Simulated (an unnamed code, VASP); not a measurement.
# Lu2SeO2: results and run times by method

The system is a crystal of composition Lu2SeO2. A relaxation of cell and atoms at the r²SCAN+rVV10 level (5 atoms, 8×8×8 k mesh) finished in 2.2 min in the unnamed code, on 2 threads of an Intel Xeon Platinum 8488C (Sapphire Rapids).

Starting cell: 5 atoms, space group R-3m, edges of 8.846 Å, angles of 23.2°, 18.83 Å³ per atom. Relaxation of cell and atoms, computed with the unnamed code. Settings: plane waves to 500 eV with PAW; an 8×8×8 k mesh; no spin polarisation. r²SCAN+rVV10 took 2.2 min on 2 threads of an Intel Xeon Platinum 8488C (Sapphire Rapids). Result: relaxed volume 17.79 Å³/atom, gap 2.41 eV.

The cell is the same as at the start above. Single point with forces and stress, run with VASP 6.6.1. Settings: plane waves to 600 eV with PAW (Lu, O, Se); an 8×8×8 k mesh; no spin polarisation; PBEsol. Result: gap 1.81 eV, pressure 0.6 GPa, largest force 0.061 eV/Å.

The r²SCAN+rVV10 run was launched with `dft run input.yaml --threads 2 --pin off --max-ram 2211MiB --backend cpu --events-out ev --progress --plain --runs-dir out`.

Each time is the wall time of a single run on a shared host, where other jobs can slow it. The unnamed code was a development build of December 2026, and later builds may differ in speed. Gaps are read on the k mesh, which can miss the band edges. Results belong to these settings; their convergence is not shown here.
